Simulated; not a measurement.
# What r²SCAN and PBE0 cost for C4H2ClNO2

C4H2ClNO2 (SMILES O=Cc1cnc(Cl)o1) has 10 atoms, and is taken here as neutral and with spin multiplicity 3, which need not be its ground state. A run at the PBE0/def2-SVPD level (189 basis functions) needed 36 s, on 2 threads of an Arm Neoverse V2.

Neighbour distances include: C–Cl 1.69 Å, C–O 1.21 to 1.37 Å, C–N 1.29 to 1.37 Å, C–C 1.37 to 1.46 Å. Single point, run with an electronic-structure code. Settings: def2-SVPD (189 functions); unrestricted. PBE0 took 36 s on 2 threads of an Arm Neoverse V2. Result: energy −817.94912 hartree.

Another geometry was used too. Neighbour distances include: C–Cl 1.67 Å, C–O 1.20 to 1.37 Å, C–N 1.30 to 1.35 Å, C–C 1.38 to 1.45 Å. Single point, computed with an electronic-structure code. Settings: def2-SVP (126 functions); unrestricted; no search from other starts. r²SCAN-D4 took 10 s on 2 threads of an Arm Neoverse V2. Result: energy −818.25569 hartree.

The PBE0/def2-SVPD run was launched with `dft run input.yaml --threads 2 --pin off --max-ram 4350MiB --events-out events.jsonl --progress --plain --runs-dir runs`.

Each time is the wall time of a single run on a shared host, where other jobs can slow it. The program was a development build of December 2026, and later builds may differ in speed. Unless noted, its times include a search for a lower state from other starts. Results belong to these settings; their convergence is not shown here.
